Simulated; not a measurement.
# CH4AlS at 6 levels of theory: results, times and hardware

CH4AlS has 7 atoms, and is taken here with a charge of +1 and with spin multiplicity 1. A run at the CCSD(T)/def2-TZVPP level (171 basis functions) finished in 17 s, on 2 threads of an Arm Neoverse V2. Every run below took under a minute.

Neighbour distances: Al–S 2.10 Å, C–S 1.84 Å, Al–H 1.56 Å, C–H 1.09 Å. Single points, computed with an electronic-structure code. Settings: def2-TZVPP (171 functions). Hardware for each run: 2 threads of an Arm Neoverse V2.
- PBE-D4: 1.7 s; energy −680.53886 hartree
- r²SCAN-D4: 3.3 s; energy −680.81920 hartree
- B3LYP-D4: 2.2 s; energy −680.95150 hartree
- PBE0-D4: 2.1 s; energy −680.59948 hartree, HOMO–LUMO gap 5.42 eV
- ωB97M-V: 7.5 s; energy −680.83485 hartree
- CCSD(T) (11 frozen orbitals): 17 s; energy −679.89965 hartree, correlation energy −0.46110 hartree

With matching settings and hardware, r²SCAN-D4 took about 1.9 times as long as PBE-D4, ωB97M-V about 4.4 times and CCSD(T) about 9.7 times.

The CCSD(T) run was launched with `dft run in.yaml --threads 2 --pin off --events-out ev --progress --plain --max-ram 4352MiB`.

Times are wall-clock times, each measured once on a shared host, where other jobs can slow it. The times of the program are those of a development build of December 2026. Unless noted, its times include a search for a lower state from other starts. Results belong to these settings; their convergence is not shown here.
